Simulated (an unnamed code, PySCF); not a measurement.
# C4H4FNS at 4 levels of theory: results, times and hardware

C4H4FNS (SMILES Cc1nc(F)cs1) has 11 atoms, and is taken here as neutral and with spin multiplicity 1. A run at the CCSD(T)/def2-SVP level (122 basis functions) finished in 27 s in the unnamed code, on 2 threads of an Arm Neoverse V1.

Neighbour distances include: C–S 1.73 to 1.75 Å, C–F 1.33 Å, C–N 1.31 to 1.35 Å, C–C 1.37 to 1.49 Å. Single points, computed with the unnamed code. Each one ran with 2 threads of an Arm Neoverse V1.

| Method | Basis | Energy (hartree) | Correlation energy (hartree) | Wall time | Notes |
| --- | --- | --- | --- | --- | --- |
| MP2 | def2-TZVPP (284 functions) | −706.59300 | −1.25887 | 12 s | 11 frozen orbitals |
| CCSD(T) | def2-SVP (122 functions) | −705.91360 | −1.08070 | 27 s | 11 frozen orbitals |

No cost ratio is given, since the runs differ in settings.

Another geometry was used too. Neighbour distances include: C–S 1.75 to 1.80 Å, C–F 1.32 Å, C–N 1.27 to 1.38 Å, C–C 1.38 to 1.48 Å. The geometry need not be a minimum. NMR calculation, run with PySCF 2.14.0 (with in-house routines). Settings: pcSseg-1 (146 functions); density fitting; PBE0. Result: mean C shielding 68.9 ppm, mean H shielding 28.13 ppm, HOMO–LUMO gap 6.06 eV.

Another geometry was used too. Neighbour distances include: C–S 1.72 to 1.76 Å, C–F 1.33 Å, C–N 1.28 to 1.35 Å, C–C 1.36 to 1.48 Å. Single point, computed with the unnamed code. Settings: def2-SVP (122 functions); no search from other starts. r²SCAN-D4 took 2.9 s on 2 threads of an Arm Neoverse V1. Result: energy −707.06969 hartree, HOMO–LUMO gap 4.46 eV.

The CCSD(T)/def2-SVP run was launched with `dft run input.yaml --threads 2 --pin off --max-ram 5220MiB --events-out events.jsonl --progress --plain --runs-dir runs`.

Times are wall-clock times, each measured once on a host shared with other jobs, which makes it rough. The unnamed code was a development build of December 2026, and later builds may differ in speed. Unless noted, its times include a search for a lower state from other starts. The results hold for the settings shown, and need not be converged.
